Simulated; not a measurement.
GaNSO at 2 levels of theory: results, times and hardware

GaNSO (SMILES N#S[O][Ga]) has 4 atoms, and is taken here as neutral and with spin multiplicity 3, which need not be its ground state. A run at the r²SCAN-D4/def2-SVP level (78 basis functions) needed 6.9 s, on 1 thread of an Intel Xeon at 2.5 GHz (Skylake/Cascade Lake). Every run below took under a minute.

Neighbour distances: Ga–O 1.77 Å, S–O 1.67 Å, N–S 1.54 Å. Single points, run with an electronic-structure code. Settings: unrestricted. Hardware for each run: 1 thread of an Intel Xeon at 2.5 GHz (Skylake/Cascade Lake).

Method     Basis                    Energy (hartree)  Wall time  Notes
r²SCAN-D4  def2-SVP (78 functions)  −2452.35021       6.9 s      no search from other starts
HF         STO-3G (37 functions)    −2421.64258       26 s

No cost ratio is given, since the runs differ in settings. ⟨S²⟩ of the unrestricted determinant reaches 3.03, against 2.00 for a pure spin state.

The r²SCAN-D4/def2-SVP run was launched with:
    dft run input.yaml --threads 1 --pin off --max-ram 2610MiB --events-out events.jsonl --progress --plain --runs-dir runs

Times are wall-clock times, each measured once on a shared host, where other jobs can slow it. The program was a development build of December 2026, and later builds may differ in speed. Unless noted, its times include a search for a lower state from other starts. The results hold for the settings shown, and need not be converged.
